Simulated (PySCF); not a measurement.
# What WP04 and PBE0 cost for C4H11BO2

C4H11BO2 (SMILES O[BH2-][O+]1CCCC1) has 18 atoms, and is taken here as neutral and with spin multiplicity 1. An NMR calculation at the PBE0/pcSseg-1 level (174 basis functions) took 21 s in PySCF, on 1 thread of an Arm Neoverse V1. Every run below took under a minute.

Neighbour distances include: C–O 1.43 to 1.44 Å, B–O 1.41 to 1.74 Å, C–C 1.51 to 1.53 Å, O–H 0.96 Å. NMR calculations, run with PySCF 2.14.0 (with in-house routines). Settings: pcSseg-1 (174 functions); density fitting. Hardware for each run: 1 thread of an Arm Neoverse V1.

| Method | Mean C shielding (ppm) | Mean H shielding (ppm) | HOMO–LUMO gap (eV) | Wall time | Notes |
| --- | --- | --- | --- | --- | --- |
| PBE0 | 135.8 | 28.39 | 8.37 | 21 s | also field gradients |
| WP04 | 121.2 | 28.85 | 8.04 | 19 s |  |

No cost ratio is given, since the runs differ in settings.

Each time is the wall time of a single run on a host shared with other jobs, which makes it rough. The results hold for the settings shown, and need not be converged.
